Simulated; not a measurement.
# The cost of calculations on Ti2SCl6

Ti2SCl6 has 9 atoms, and is taken here with a charge of −1 and with spin multiplicity 2. A run at the B2PLYP/def2-TZVPD level (418 basis functions) finished in 1.8 min, on 4 threads of an Intel Xeon 6975P-C (Granite Rapids), building on an earlier run. Every run below took under five minutes.

Neighbour distances: Ti–Ti 3.52 Å, Ti–Cl 2.16 to 2.17 Å, Ti–S 2.26 Å. Single points, computed with an electronic-structure code. Settings: def2-TZVPD (418 functions); unrestricted; no search from other starts. Each run used 4 threads of an Intel Xeon 6975P-C (Granite Rapids).
- PBE-D4 (started from an earlier run): 33 s; energy −4857.36531 hartree
- PBE0-D4: 99 s; energy −4857.61412 hartree
- B2PLYP (45 frozen orbitals; started from an earlier run): 1.8 min; energy −4857.79042 hartree

No ratio to PBE-D4 is drawn for PBE0-D4 or B2PLYP, because of different settings or a start from an earlier run.

The B2PLYP run was launched with `dft run in.yaml --threads 4 --pin off --events-out ev --progress --plain --max-ram 8704MiB`.

Each time is the wall time of a single run on a host shared with other jobs, which makes it rough. The program was a development build of December 2026, and later builds may differ in speed. The results hold for the settings shown, and need not be converged.
